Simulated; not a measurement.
# The cost of calculations on TiMo4

The system is a crystal of composition TiMo4. A run at the r²SCAN level (5 atoms, 10×10×10 k mesh) needed 59 s, on 1 thread of an Arm Neoverse V2. Every run below took under five minutes.

Cell: 5 atoms, space group I4/m, edges of 5.242 Å, angles of 95.2°, 95.2° and 145°, 15.77 Å³ per atom. Single points with forces and stress, run with an electronic-structure code. Settings: a 10×10×10 k mesh; no spin polarisation. Each one ran with 1 thread of an Arm Neoverse V2.

| Method | Basis | Gap (eV) | Pressure (GPa) | Largest force (eV/Å) | Wall time | Notes |
| --- | --- | --- | --- | --- | --- | --- |
| PBE | PAW, 420 eV | none | 0.0 | 0.000 | 1.9 min | also bands on a path, DOS, Bader charges, populations and fields on a grid |
| r²SCAN | PAW, 500 eV | none | −2.4 | 0.095 | 59 s |  |

No cost ratio is given, since the runs differ in settings.

The r²SCAN run was launched with `dft run input.yaml --threads 1 --pin off --max-ram 2560MiB --backend cpu --events-out ev --progress --plain --runs-dir out`.

Each time is the wall time of a single run on a shared host, where other jobs can slow it. The program was a development build of December 2026, and later builds may differ in speed. The results hold for the settings shown, and need not be converged.
